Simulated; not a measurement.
# How long does HSE06 take for Ti19H2O37Cl4?

The system is a slab of composition Ti19H2O37Cl4. A run at the HSE06-D3(BJ) level (62 atoms, 3×2×1 k mesh) took 68 s, on one NVIDIA H100 GPU and 4 threads of an AMD EPYC 7R13 (Zen 3). Every run below took under five minutes.

Cell: 62 atoms, edges of 6.497, 8.877 and 24.527 Å, angles of 90°. Single points, run with an electronic-structure code. Settings: a 3×2×1 k mesh; no spin polarisation. Each one ran with one NVIDIA H100 GPU and 4 threads of an AMD EPYC 7R13 (Zen 3).
- PBE-D3(BJ) (plane waves to 420 eV with PAW; also forces): 3.7 s; gap 1.55 eV, largest force 3.030 eV/Å
- r²SCAN+rVV10 (plane waves to 500 eV with PAW; also forces): 19 s; gap 1.79 eV, largest force 3.296 eV/Å
- HSE06-D3(BJ) (plane waves to 420 eV with PAW): 68 s; gap 2.82 eV

No ratio to PBE-D3(BJ) is drawn for r²SCAN+rVV10 or HSE06-D3(BJ), since the runs differ in settings. The gap is 1.27 eV wider with HSE06-D3(BJ) than with PBE-D3(BJ). The forces show that the atoms are well away from equilibrium.

Each time is the wall time of a single run on a host shared with other jobs, which makes it rough. Other jobs may have used the GPU too. The program was a development build of December 2026, and later builds may differ in speed. Gaps lie between the cell's highest filled and lowest empty level on the k mesh. Results belong to these settings; their convergence is not shown here.
